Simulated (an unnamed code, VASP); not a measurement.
# Timings for Ti4Ag4N3: PBE and r²SCAN

The system is an interface cell of composition Ti4Ag4N3. A run at the r²SCAN+rVV10 level (11 atoms, 10×10×1 k mesh) finished in 40 min in VASP, with 1 MPI rank on an Intel Xeon.

Cell: 11 atoms, edges of 3.003, 3.003 and 28.684 Å, angles of 90°, 90° and 120°. Single point with forces and fields on a grid, run with the unnamed code. Settings: plane waves to 420 eV with PAW (an earlier set); a 21×21×1 k mesh; no spin polarisation; PBE. Result: no gap, largest force 0.025 eV/Å.

Another structure of this composition: 11 atoms, edges of 2.988, 2.988 and 28.528 Å, angles of 90°, 90° and 120°. Single point with forces and stress, run with VASP 6.6.1. Settings: plane waves to 580 eV with PAW (Ag, N, Ti_sv); a 10×10×1 k mesh; no spin polarisation. r²SCAN+rVV10 took 40 min with 1 MPI rank on an Intel Xeon. Result: no gap, largest force 0.093 eV/Å.

The time of r²SCAN+rVV10 includes a first step with PBE, which took 13 min.

Each step of the r²SCAN+rVV10 run was launched with `mpirun -np 1 vasp_std > vasp.out`.

Times are wall-clock times, each measured once on a shared host, where other jobs can slow it. Results belong to these settings; their convergence is not shown here.
